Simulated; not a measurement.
# How long does r²SCAN take for C2H3GaOZn?

C2H3GaOZn has 8 atoms, and is taken here as neutral and with spin multiplicity 1. A run at the r²SCAN-D4/def2-SVP level (120 basis functions) took 4.2 s, on 2 threads of an Intel Xeon at 2.5 GHz (Skylake/Cascade Lake). Every run below took under ten seconds.

Neighbour distances include: Ga–O 1.76 Å, Zn–C 1.96 Å, C–O 1.37 Å, C–C 1.32 Å. Single points, run with an electronic-structure code. Hardware for each run: 2 threads of an Intel Xeon at 2.5 GHz (Skylake/Cascade Lake).
- r²SCAN-D4 (def2-SVP, 120 functions; no search from other starts): 4.2 s; energy −3856.75092 hartree
- HF (STO-3G, 54 functions): 7.2 s; energy −3808.38143 hartree

No cost ratio is given, since the runs differ in settings.

The r²SCAN-D4/def2-SVP run was launched with `dft run input.yaml --threads 2 --pin off --max-ram 4350MiB --events-out events.jsonl --progress --plain --runs-dir runs`.

Times are wall-clock times, each measured once on a host shared with other jobs, which makes it rough. The times of the program are those of a development build of December 2026. Unless noted, its times include a search for a lower state from other starts. Results belong to these settings; their convergence is not shown here.
